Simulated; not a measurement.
# CH7AsN2: results and run times by method

CH7AsN2 (SMILES CN[AsH]N) has 11 atoms, and is taken here as neutral and with spin multiplicity 1. A run at the CCSD(T)/def2-TZVPP level (239 basis functions) needed 3.2 min, on 4 threads of an Arm Neoverse V1. Every run below took under five minutes.

Neighbour distances include: As–N 1.84 to 1.86 Å, C–N 1.45 Å, As–H 1.55 Å, N–H 1.01 Å. Single points, run with an electronic-structure code. Hardware for each run: 4 threads of an Arm Neoverse V1.

| Method | Basis | Energy (hartree) | Correlation energy (hartree) | HOMO–LUMO gap (eV) | Dipole (D) | Wall time | Notes |
| --- | --- | --- | --- | --- | --- | --- | --- |
| LDA | def2-TZVPP (239 functions) | −2383.16652 | – | 4.37 | – | 1.7 s |  |
| BLYP-D4 | def2-TZVPP (239 functions) | −2387.75228 | – | 4.43 | – | 2.1 s |  |
| B97M-V | def2-TZVPP (239 functions) | −2387.32035 | – | 5.09 | – | 10 s |  |
| r²SCAN-D4 | def2-TZVPP (239 functions) | −2387.65559 | – | 5.09 | 0.90 | 4.5 s | also forces |
| HSE06-D4 | def2-TZVPP (239 functions) | −2387.30050 | – | 5.86 | – | 3.3 s |  |
| PBE0-D4 | def2-TZVPP (239 functions) | −2387.30753 | – | 6.64 | – | 2.9 s |  |
| r²SCAN0-D4 | def2-TZVPP (239 functions) | −2387.62298 | – | 7.03 | – | 4.6 s |  |
| B2PLYP | def2-TZVPP (239 functions) | −2387.25198 | – | – | – | 5.5 s | 12 frozen orbitals |
| MP2 | def2-QZVPP (470 functions) | −2386.35030 | −1.20498 | – | – | 28 s | 12 frozen orbitals |
| RPA@PBE | def2-TZVPP (239 functions) | −2386.44486 | −1.40995 | – | – | 5.5 s | 12 frozen orbitals |
| CCSD(T) | def2-TZVPP (239 functions) | −2386.03894 | −0.94701 | – | – | 3.2 min | 12 frozen orbitals |

At the same numerical settings on the same kind of machine, B2PLYP/def2-TZVPP took about 3.2 times as long as LDA/def2-TZVPP, RPA@PBE/def2-TZVPP about 3.2 times and CCSD(T)/def2-TZVPP about 110 times. No ratio to LDA/def2-TZVPP is drawn for r²SCAN-D4/def2-TZVPP or MP2/def2-QZVPP, since the runs differ in settings.

Neighbour distances at the start include: As–N 1.87 to 1.90 Å, C–N 1.42 Å, As–H 1.50 Å, N–H 1.00 to 1.03 Å. Geometry optimisations, run with an electronic-structure code. Settings: def2-SVP (109 functions).

| Method | Energy (hartree) | Dipole (D) | Wall time | Hardware |
| --- | --- | --- | --- | --- |
| PBE-D4 | −2386.76935 | 0.71 | 15 s | 4 threads, Arm Neoverse V1 |
| r²SCAN-D4 | −2387.19713 | 0.73 | 24 s | 2 threads, Intel Xeon Platinum 8488C (Sapphire Rapids) |
| BHLYP | −2387.17503 | 0.87 | 30 s | 2 threads, Intel Xeon Platinum 8375C (Ice Lake) |

No ratio to PBE-D4 is drawn for r²SCAN-D4 or BHLYP, since the runs differ in hardware and settings.

The CCSD(T)/def2-TZVPP run was launched with `dft run in.yaml --threads 4 --pin off --events-out ev --progress --plain --max-ram 10444MiB`.

Each time is the wall time of a single run on a host shared with other jobs, which makes it rough. The times of the program are those of a development build of December 2026. Unless noted, its times include a search for a lower state from other starts. Results belong to these settings; their convergence is not shown here.
